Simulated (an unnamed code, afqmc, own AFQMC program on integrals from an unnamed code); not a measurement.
# The cost of calculations on SiNH2

SiNH2 has 4 atoms, and is taken here as neutral and with spin multiplicity 4, which need not be its ground state. A run at the CCSDT(Q)/cc-pVTZ level (92 basis functions) needed 15 s in the unnamed code, on one NVIDIA H100 GPU and 2 threads of an AMD EPYC 7R13 (Zen 3).

Neighbour distances: Si–N 1.85 Å, Si–H 1.47 Å. The geometry need not be a minimum. Single points, computed with the unnamed code.

| Method | Basis | Energy (hartree) | Correlation energy (hartree) | Wall time | Hardware | Notes |
| --- | --- | --- | --- | --- | --- | --- |
| PBE | cc-pVTZ (92 functions) | −345.05559 | – | 3.5 s | 1 × NVIDIA H100 + 2 threads, AMD EPYC 7R13 (Zen 3) | unrestricted |
| r²SCAN | cc-pVTZ (92 functions) | −345.22336 | – | 3.5 s | 1 × NVIDIA H100 + 2 threads, AMD EPYC 7R13 (Zen 3) | unrestricted |
| HF | cc-pVTZ (92 functions) | −344.44384 | – | 0.79 s | 1 thread, AMD EPYC 7R13 (Zen 3) | unrestricted |
| B3LYP | cc-pVTZ (92 functions) | −345.29770 | – | 3.3 s | 1 × NVIDIA H100 + 2 threads, AMD EPYC 7R13 (Zen 3) | unrestricted |
| PBE0 | cc-pVTZ (92 functions) | −345.08952 | – | 3.8 s | 1 × NVIDIA H100 + 2 threads, AMD EPYC 7R13 (Zen 3) | unrestricted |
| ωB97M-V | cc-pVTZ (92 functions) | −345.22639 | – | 3.3 s | 1 × NVIDIA H100 + 2 threads, AMD EPYC 7R13 (Zen 3) | unrestricted |
| B2PLYP | cc-pVTZ (92 functions) | −345.10921 | – | 1.7 s | 1 × NVIDIA H100 + 2 threads, AMD EPYC 7R13 (Zen 3) | 6 frozen orbitals; unrestricted |
| MP2 | cc-pVDZ (42 functions) | −344.59241 | −0.17959 | 0.30 s | 1 thread, Arm Neoverse V1 | 6 frozen orbitals; unrestricted |
| RPA@PBE | cc-pVTZ (92 functions) | −344.88545 | −0.46712 | 1.9 s | 1 × NVIDIA H100 + 2 threads, AMD EPYC 7R13 (Zen 3) | 6 frozen orbitals; unrestricted |
| MRCISD+Q(5,5) | cc-pVDZ (42 functions) | −344.63669 | – | 1.1 s | 1 thread, Intel Xeon 6975P-C (Granite Rapids) | frozen core; restricted open-shell |
| CCSD(T) | cc-pVTZ (92 functions) | −344.72117 | −0.27732 | 5.5 s | 1 × NVIDIA H100 + 2 threads, AMD EPYC 7R13 (Zen 3) | 6 frozen orbitals; unrestricted |
| CCSD(T) | def2-QZVPP (187 functions) | −344.74857 | −0.29380 | 8.5 s | 1 × NVIDIA H100 + 1 thread, AMD EPYC 7R13 (Zen 3) | 6 frozen orbitals; unrestricted |
| CCSDT(Q) | cc-pVTZ (92 functions) | −344.72308 | −0.27923 | 15 s | 1 × NVIDIA H100 + 2 threads, AMD EPYC 7R13 (Zen 3) | 6 frozen orbitals; unrestricted |
| CCSDTQ | 6-31G (26 functions) | −344.46353 | −0.12534 | 36 s | 1 × NVIDIA H100 + 2 threads, AMD EPYC 7R13 (Zen 3) | 6 frozen orbitals; unrestricted |
| full CI | 6-31G (26 functions) | −344.46350 | – | 66 s | 1 × NVIDIA H100 + 2 threads, AMD EPYC 7R13 (Zen 3) | 6 frozen orbitals; restricted open-shell |

No ratio to PBE/cc-pVTZ is drawn for the higher levels, because of different hardware or settings or searches for a lower state. CCSDT(Q)/cc-pVTZ lies 1.91 millihartree below CCSD(T)/cc-pVTZ.

The geometry is the same as above. Single point, computed with afqmc (an in-house AFQMC program). Settings: cc-pVDZ (42 functions); unrestricted; 11 correlated electrons; integrals made beforehand. AFQMC/HF (phaseless, with the HF trial state; statistical error 1.29 millihartree) result: energy −344.63277 hartree.

The CCSDT(Q)/cc-pVTZ run was launched with `dft run in.yaml --threads 2 --pin off --events-out ev --progress --plain --max-ram 16896MiB --backend cuda --devices 0, --max-vram 18GiB`.

Each time is the wall time of a single run on a host shared with other jobs, which makes it rough. Other jobs may have used the GPU too. The times of the unnamed code are those of a development build of December 2026. Unless noted, its times include a search for a lower state from other starts. The results hold for the settings shown, and need not be converged.
